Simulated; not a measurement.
C2H7AlO: results and run times by method

C2H7AlO (SMILES CO[CH2][AlH2]) has 11 atoms, and is taken here as neutral and with spin multiplicity 1. A run at the CCSD(T)/def2-TZVPP level (233 basis functions) took 7.8 min, on 2 threads of an Arm Neoverse V1.

Neighbour distances: Al–C 1.97 Å, C–O 1.40 to 1.41 Å, Al–H 1.58 to 1.59 Å, C–H 1.09 to 1.11 Å. Single points, run with an electronic-structure code. Hardware for each run: 2 threads of an Arm Neoverse V1.

Method        Basis                       Energy (hartree)  Correlation energy (hartree)  HOMO–LUMO gap (eV)  Dipole (D)  Wall time  Notes
LDA           def2-TZVPP (233 functions)  −395.72911        –                             3.61                –           1.9 s
revPBE-D4     def2-TZVPP (233 functions)  −398.01550        –                             3.79                –           2.7 s
B97M-V        def2-TZVPP (233 functions)  −398.02331        –                             4.33                –           15 s
r²SCAN-D4     def2-TZVPP (233 functions)  −397.98061        –                             4.40                1.35        7.5 s      also forces
CAM-B3LYP-D4  def2-TZVPP (233 functions)  −398.03978        –                             8.42                –           4.7 s
HSE06-D4      def2-TZVPP (233 functions)  −397.79044        –                             5.31                –           4.3 s
PBE0-D4       def2-TZVPP (233 functions)  −397.80558        –                             6.09                –           4.2 s
PBE-QIDH      def2-TZVPP (233 functions)  −397.69036        –                             –                   –           7.5 s      8 frozen orbitals
MP2           def2-QZVPP (451 functions)  −397.34870        −0.71762                      –                   –           30 s       8 frozen orbitals
RPA@PBE       def2-TZVPP (233 functions)  −397.70980        −1.14093                      –                   –           7.5 s      8 frozen orbitals
CCSD(T)       def2-TZVPP (233 functions)  −397.35482        −0.73853                      –                   –           7.8 min    8 frozen orbitals

On like hardware and at like settings, PBE-QIDH/def2-TZVPP took about 3.9 times as long as LDA/def2-TZVPP, RPA@PBE/def2-TZVPP about 3.9 times and CCSD(T)/def2-TZVPP about 240 times. No ratio to LDA/def2-TZVPP is drawn for r²SCAN-D4/def2-TZVPP or MP2/def2-QZVPP, since the runs differ in settings.

The CCSD(T)/def2-TZVPP run was launched with:
    dft run in.yaml --threads 2 --pin off --events-out ev --progress --plain --max-ram 4352MiB

Times are wall-clock times, each measured once on a host shared with other jobs, which makes it rough. The times of the program are those of a development build of December 2026. Unless noted, its times include a search for a lower state from other starts. Results belong to these settings; their convergence is not shown here.
